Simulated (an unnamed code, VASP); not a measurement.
# SrCuSn2: results and run times by method

The system is a crystal of composition SrCuSn2. A relaxation of cell and atoms at the r²SCAN level (8 atoms, 5×5×5 k mesh) finished in 2.1 h in VASP, with 4 MPI ranks on an Intel Xeon 6975P-C (Granite Rapids).

Starting cell: 8 atoms, space group Cmcm, edges of 10.039, 10.039 and 4.520 Å, angles of 90°, 90° and 153.7°, 25.24 Å³ per atom. Relaxation of cell and atoms, run with VASP 6.6.1. Settings: plane waves to 660 eV with PAW (Cu, Sn_d, Sr_sv); a 5×5×5 k mesh; no spin polarisation. r²SCAN took 2.1 h with 4 MPI ranks on an Intel Xeon 6975P-C (Granite Rapids). Result: relaxed volume 25.50 Å³/atom, no gap.

The time of r²SCAN includes a first relaxation with PBE, which took 39 min. A busy host probably lengthened the run of r²SCAN.

Starting cell: 8 atoms, space group Cmcm, edges of 10.039, 10.039 and 4.520 Å, angles of 90°, 90° and 153.7°, 25.24 Å³ per atom. Relaxation of cell and atoms, run with the unnamed code. Settings: plane waves to 420 eV with PAW; an 8×8×8 k mesh; no spin polarisation; PBE. Result: relaxed volume 26.15 Å³/atom, no gap.

Each step of the r²SCAN run was launched with `mpirun -np 4 vasp_std > vasp.out`.

Times are wall-clock times, each measured once on a host shared with other jobs, which makes it rough. The unnamed code was a development build of December 2026. Results belong to these settings; their convergence is not shown here.
